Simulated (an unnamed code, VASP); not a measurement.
# What r²SCAN cost for Al13Si3C3N13

The system is a periodic cell of composition Al13Si3C3N13. A run at the r²SCAN level (96 atoms, 1×1×1 shifted k mesh) needed 9.2 s in the unnamed code, on one NVIDIA H100 GPU and 2 threads of an AMD EPYC 7R13 (Zen 3).

Cell: 96 atoms, space group P1, edges of 9.348, 10.774 and 9.986 Å, angles of 90°, 10.48 Å³ per atom. Single point with forces, populations and analysis of states, computed with the unnamed code. Settings: plane waves to 500 eV with PAW; a 1×1×1 shifted k mesh; no spin polarisation; symmetry off. r²SCAN took 9.2 s on one NVIDIA H100 GPU and 2 threads of an AMD EPYC 7R13 (Zen 3). Result: gap 3.78 eV, largest force 0.105 eV/Å.

The cell is the same as above. Single point with forces and stress, run with VASP 6.6.1. Settings: plane waves to 520 eV with PAW (Al, C, N, Si); a 1×1×1 shifted k mesh; no spin polarisation; symmetry off. PBEsol result: gap 3.12 eV, pressure 0.1 GPa, largest force 0.038 eV/Å.

The r²SCAN run was launched with `dft run in.yaml --threads 2 --pin off --max-ram 20900MiB --runs-dir r --events-out ev --progress --plain --backend cuda --devices 0, --max-vram 18GiB`.

Each time is the wall time of a single run on a shared host, where other jobs can slow it. Other jobs may have used the GPU too. The times of the unnamed code are those of a development build of December 2026. Gaps are read on the k mesh, which can miss the band edges. The results hold for the settings shown, and need not be converged.
